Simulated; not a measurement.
# The cost of calculations on GaPHCl

GaPHCl has 4 atoms, and is taken here with a charge of +1 and with spin multiplicity 4, which need not be its ground state. A run at the CCSDT(Q)/cc-pVDZ level (68 basis functions) needed 11 s, on one NVIDIA H100 GPU and 2 threads of an AMD EPYC 7R13 (Zen 3). Every run below took under a minute.

Neighbour distances: Ga–Cl 2.18 Å, Ga–P 2.41 Å, P–H 1.43 Å. Single points, computed with an electronic-structure code. Settings: cc-pVDZ (68 functions); unrestricted.

| Method | Energy (hartree) | Correlation energy (hartree) | Wall time | Hardware | Notes |
| --- | --- | --- | --- | --- | --- |
| PBE | −2725.98037 | – | 10 s | 1 thread, AMD EPYC 7R13 (Zen 3) |  |
| r²SCAN | −2726.54890 | – | 18 s | 1 thread, AMD EPYC 7R13 (Zen 3) |  |
| HF | −2723.74783 | – | 6.0 s | 1 thread, AMD EPYC 7R13 (Zen 3) |  |
| HSE06 | −2726.07027 | – | 14 s | 1 thread, AMD EPYC 7R13 (Zen 3) |  |
| PBE0 | −2726.08460 | – | 6.0 s | 1 thread, AMD EPYC 7R13 (Zen 3) |  |
| ωB97M-V | −2726.46301 | – | 20 s | 1 thread, AMD EPYC 7R13 (Zen 3) |  |
| B2PLYP | −2725.92480 | – | 9.0 s | 1 thread, AMD EPYC 7R13 (Zen 3) | 24 frozen orbitals |
| RPA@PBE | −2724.17065 | −0.47565 | 14 s | 1 thread, AMD EPYC 7R13 (Zen 3) | 24 frozen orbitals |
| CCSD(T) | −2724.04109 | −0.29326 | 30 s | 1 thread, AMD EPYC 7R13 (Zen 3) | 24 frozen orbitals |
| CCSDT(Q) | −2724.04332 | −0.29548 | 11 s | 1 × NVIDIA H100 + 2 threads, AMD EPYC 7R13 (Zen 3) | 24 frozen orbitals |

No ratio to PBE is drawn for the higher levels, because of different hardware or searches for a lower state. CCSDT(Q) lies 2.23 millihartree below CCSD(T).

The CCSDT(Q) run was launched with `dft run in.yaml --threads 2 --pin off --events-out ev --progress --plain --max-ram 24576MiB --backend cuda --devices 0, --max-vram 18GiB`.

Times are wall-clock times, each measured once on a shared host, where other jobs can slow it. Other jobs may have used the GPU too. The times of the program are those of a development build of December 2026. Unless noted, its times include a search for a lower state from other starts. The results hold for the settings shown, and need not be converged.
